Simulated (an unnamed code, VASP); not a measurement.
WSi2P4 at 4 levels of theory: results, times and hardware

The system is a slab of composition WSi2P4. A run at the HSE06 level (7 atoms, 6×6×1 k mesh) needed 84 s in the unnamed code, on 4 threads of an AMD EPYC 9R45 (Zen 5).

Cell: 7 atoms, edges of 3.469, 3.469 and 42.537 Å, angles of 90°, 90° and 120°. Single points with forces, stress and bands on a path, computed with the unnamed code. Settings: no spin polarisation. Each run used 4 threads of an AMD EPYC 9R45 (Zen 5).

Method  Basis        k mesh   Gap (eV)  Largest force (eV/Å)  Wall time  Notes
PBE     PAW, 420 eV  12×12×1  0.50      0.276                 4.2 s
r²SCAN  PAW, 500 eV  12×12×1  0.57      0.000                 7.4 s      also fields on a grid
HSE06   PAW, 420 eV  6×6×1    0.79      0.061                 84 s
PBE0    PAW, 420 eV  6×6×1    1.36      0.054                 84 s       also fields on a grid

No ratio to PBE is drawn for r²SCAN, HSE06 or PBE0, since the runs differ in settings.

The cell is the same as above. Single points with forces and stress, computed with VASP 6.6.1. Settings: no spin polarisation.

Method  Basis                      k mesh   Gap (eV)  Largest force (eV/Å)  Notes
PBE     PAW (P, Si, W_sv), 400 eV  12×12×1  0.50      0.251
r²SCAN  PAW (P, Si, W_sv), 440 eV  12×12×1  0.58      0.066                 also fields on a grid
PBE0    PAW (P, Si, W_sv), 400 eV  6×6×1    1.41      0.104

Another structure of this composition, at the start: 7 atoms, edges of 3.478, 3.478 and 41.407 Å, angles of 90°, 90° and 120°. Relaxation of the atoms and part of the cell, computed with the unnamed code. Further output: fields on a grid. Settings: plane waves to 500 eV with PAW; a 12×12×1 k mesh; no spin polarisation. r²SCAN took 26 s on 4 threads of an AMD EPYC 9R45 (Zen 5). Result: gap 0.57 eV.

The HSE06 run was launched with:
    dft run input.yaml --threads 4 --pin off --max-ram 5529MiB --backend cpu --events-out ev --progress --plain --runs-dir out

Each time is the wall time of a single run on a shared host, where other jobs can slow it. The times of the unnamed code are those of a development build of December 2026. Gaps lie between the cell's highest filled and lowest empty level on the k mesh. The results hold for the settings shown, and need not be converged.
